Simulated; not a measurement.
# The cost of calculations on C4H8ClFGe

C4H8ClFGe (SMILES CCC=[C](F)[GeH2][Cl]) has 15 atoms, and is taken here as neutral and with spin multiplicity 1. A run at the CCSD(T)/def2-SVP level (160 basis functions) finished in 70 s, on 4 threads of an Arm Neoverse V1. Every run below took under five minutes.

Neighbour distances include: Ge–Cl 2.19 Å, Ge–C 1.95 Å, C–F 1.36 Å, C–C 1.34 to 1.54 Å. Single points, run with an electronic-structure code. Hardware for each run: 4 threads of an Arm Neoverse V1.

| Method | Basis | Energy (hartree) | Correlation energy (hartree) | Wall time | Notes |
| --- | --- | --- | --- | --- | --- |
| MP2 | def2-TZVPP (357 functions) | −2791.92538 | −1.35666 | 14 s | 19 frozen orbitals |
| CCSD(T) | def2-SVP (160 functions) | −2791.03606 | −1.18685 | 70 s | 19 frozen orbitals |

No ratio is drawn from the two times, since the runs differ in settings.

Another geometry was used too. Neighbour distances include: Ge–Cl 2.10 Å, Ge–C 1.97 Å, C–F 1.36 Å, C–C 1.32 to 1.53 Å. Single point, run with an electronic-structure code. Settings: def2-SVP (160 functions); no search from other starts. r²SCAN-D4 took 2.8 s on 4 threads of an Arm Neoverse V1. Result: energy −2793.52735 hartree.

The CCSD(T)/def2-SVP run was launched with `dft run input.yaml --threads 4 --pin off --max-ram 7830MiB --events-out events.jsonl --progress --plain --runs-dir runs`.

Each time is the wall time of a single run on a host shared with other jobs, which makes it rough. The program was a development build of December 2026, and later builds may differ in speed. Unless noted, its times include a search for a lower state from other starts. Results belong to these settings; their convergence is not shown here.
